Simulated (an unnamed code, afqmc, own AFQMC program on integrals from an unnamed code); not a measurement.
# C2H10InNOSi at 9 levels of theory: results, times and hardware

C2H10InNOSi has 16 atoms, and is taken here as neutral and with spin multiplicity 3, which need not be its ground state. A run at the CCSD(T)/def2-TZVPP level (356 basis functions) finished in 4.3 min in the unnamed code, on one NVIDIA H100 GPU and 1 thread of an AMD EPYC 7R13 (Zen 3).

Neighbour distances include: In–O 2.00 Å, In–N 2.02 Å, Si–O 1.64 Å, C–N 1.44 Å. The geometry need not be a minimum. Single points, computed with the unnamed code. Settings: unrestricted; core potential. Hardware for each run: one NVIDIA H100 GPU and 1 thread of an AMD EPYC 7R13 (Zen 3).

| Method | Basis | Energy (hartree) | Correlation energy (hartree) | Wall time | Notes |
| --- | --- | --- | --- | --- | --- |
| PBE | def2-TZVP (271 functions) | −691.40749 | – | 16 s |  |
| r²SCAN | def2-TZVP (271 functions) | −691.75632 | – | 12 s |  |
| B3LYP | def2-TZVP (271 functions) | −691.92193 | – | 7.5 s |  |
| PBE0 | def2-TZVP (271 functions) | −691.45272 | – | 13 s |  |
| ωB97M-V | def2-TZVP (271 functions) | −691.64194 | – | 14 s |  |
| B2PLYP | def2-TZVP (271 functions) | −691.23531 | – | 7.5 s | 18 frozen orbitals |
| MP2 | def2-QZVPP (680 functions) | −690.08803 | −1.02940 | 21 s | 18 frozen orbitals |
| CCSD(T) | def2-TZVPP (356 functions) | −690.10498 | −1.06849 | 4.3 min | 18 frozen orbitals |

No ratio to PBE/def2-TZVP is drawn for the higher levels, because of different settings or searches for a lower state.

The geometry is the same as above. Single point, computed with afqmc (an in-house AFQMC program). Settings: def2-SVP (150 functions); unrestricted; 36 correlated electrons; integrals made beforehand; AFQMC/CISD (phaseless, with the CISD trial state; statistical error 0.90 millihartree) on one NVIDIA H100 GPU and 2 threads of an AMD EPYC 7R13 (Zen 3). Result: energy −689.54411 hartree.

The CCSD(T)/def2-TZVPP run was launched with `dft run in.yaml --threads 1 --pin off --events-out ev --progress --plain --max-ram 24576MiB --backend cuda --devices 0, --max-vram 18GiB`.

Times are wall-clock times, each measured once on a shared host, where other jobs can slow it. Other jobs may have used the GPU too. The times of the unnamed code are those of a development build of December 2026. Unless noted, its times include a search for a lower state from other starts. The results hold for the settings shown, and need not be converged.
